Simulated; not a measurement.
# How long does CCSD(T) take for C4H13O4STa?

C4H13O4STa has 23 atoms, and is taken here as neutral and with spin multiplicity 1. A run at the CCSD(T)/def2-TZVP level (389 basis functions) finished in 30 s, on one NVIDIA H100 GPU and 4 threads of an AMD EPYC 7R13 (Zen 3). Every run below took under a minute.

Neighbour distances include: Ta–S 2.44 Å, Ta–O 1.90 Å, C–O 1.38 to 1.39 Å, S–H 1.35 Å. Single points, run with an electronic-structure code. Settings: core potential. Each run used one NVIDIA H100 GPU and 4 threads of an AMD EPYC 7R13 (Zen 3).

| Method | Basis | Energy (hartree) | Dipole (D) | Wall time | Notes |
| --- | --- | --- | --- | --- | --- |
| LDA | def2-TZVPP | −911.67864 | 1.64 | 6.0 s | also forces |
| PBE-D4 | def2-TZVPP | −916.13907 | 1.66 | 6.5 s | also forces |
| B97M-V | def2-TZVPP | −916.61637 | 1.68 | 9.2 s | also forces |
| r²SCAN-D4 | def2-TZVPP | −916.56723 | 1.72 | 5.7 s | also forces |
| B3LYP-D4 | def2-TZVPP | −916.87741 | 1.63 | 6.6 s | also forces |
| PBE0-D4 | def2-TZVPP | −916.13860 | 1.66 | 5.0 s | also forces |
| ωB97M-V | def2-TZVPP | −916.50032 | 1.68 | 8.9 s | also forces |
| PBE-QIDH | def2-TZVPP | −915.87622 | – | 5.1 s |  |
| MP2 | def2-TZVPP | −915.05726 | – | 6.8 s |  |
| CCSD(T) | def2-TZVP (389 functions) | −915.11093 | – | 30 s |  |

No ratio to PBE-D4/def2-TZVPP is drawn for the higher levels, because of different settings or a GPU on a shared host.

Times are wall-clock times, each measured once on a shared host, where other jobs can slow it. Other jobs may have used the GPU too. The program was a development build of December 2026, and later builds may differ in speed. Unless noted, its times include a search for a lower state from other starts. Results belong to these settings; their convergence is not shown here.
